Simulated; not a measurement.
What r²SCAN and CCSD(T) cost for C3H9ClSi

C3H9ClSi (SMILES CC[SiH](C)Cl) has 14 atoms, and is taken here as neutral and with spin multiplicity 1. A run at the CCSD(T)/def2-SVP level (123 basis functions) finished in 16 s, on 2 threads of an Arm Neoverse V2. Every run below took under a minute.

Neighbour distances include: Si–Cl 2.10 Å, Si–C 1.87 to 1.88 Å, C–C 1.54 Å, Si–H 1.49 Å. Single points, run with an electronic-structure code. Each one ran with 2 threads of an Arm Neoverse V2.

Method   Basis                       Energy (hartree)  Correlation energy (hartree)  HOMO–LUMO gap (eV)  Dipole (D)  Wall time  Notes
PBE0     def2-SVPD (183 functions)   −868.77302        –                             8.66                2.37        6.6 s      also forces
MP2      def2-TZVPP (303 functions)  −868.26970        −0.84738                      –                   –           9.0 s      13 frozen orbitals
CCSD(T)  def2-SVP (123 functions)    −867.78786        −0.75757                      –                   –           16 s       13 frozen orbitals

No ratio to PBE0/def2-SVPD is drawn for MP2/def2-TZVPP or CCSD(T)/def2-SVP, since the runs differ in settings.

Another geometry was used too. Neighbour distances include: Si–Cl 2.03 Å, Si–C 1.90 to 1.91 Å, C–C 1.53 Å, Si–H 1.47 Å. Single point, run with an electronic-structure code. Settings: def2-SVP (123 functions); no search from other starts. r²SCAN-D4 took 1.2 s on 2 threads of an Intel Xeon 6975P-C (Granite Rapids). Result: energy −869.04401 hartree, HOMO–LUMO gap 7.78 eV.

The CCSD(T)/def2-SVP run was launched with:
    dft run input.yaml --threads 2 --pin off --max-ram 4350MiB --events-out events.jsonl --progress --plain --runs-dir runs

Times are wall-clock times, each measured once on a shared host, where other jobs can slow it. The times of the program are those of a development build of December 2026. Unless noted, its times include a search for a lower state from other starts. The results hold for the settings shown, and need not be converged.
